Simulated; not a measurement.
# As6O8 at 2 levels of theory: results, times and hardware

As6O8 has 14 atoms, and is taken here as neutral and with spin multiplicity 3, which need not be its ground state. A run at the r²SCAN-D4/def2-SVP level (304 basis functions) took 55 s, on 4 threads of an Arm Neoverse V1, building on an earlier run. Every run below took under a minute.

Neighbour distances: As–As 2.63 Å, As–O 1.81 to 1.82 Å. Single points, run with an electronic-structure code. Settings: def2-SVP (304 functions); unrestricted; no search from other starts. Each one ran with 4 threads of an Arm Neoverse V1.

| Method | Energy (hartree) | Wall time | Notes |
| --- | --- | --- | --- |
| PBE-D4 | −14012.55030 | 24 s |  |
| r²SCAN-D4 | −14014.78409 | 55 s | started from an earlier run |

No ratio is drawn from the two times, since the runs differ in settings.

The r²SCAN-D4 run was launched with `dft run in.yaml --threads 4 --pin off --events-out ev --progress --plain --max-ram 6963MiB`.

Each time is the wall time of a single run on a host shared with other jobs, which makes it rough. The program was a development build of December 2026, and later builds may differ in speed. Results belong to these settings; their convergence is not shown here.
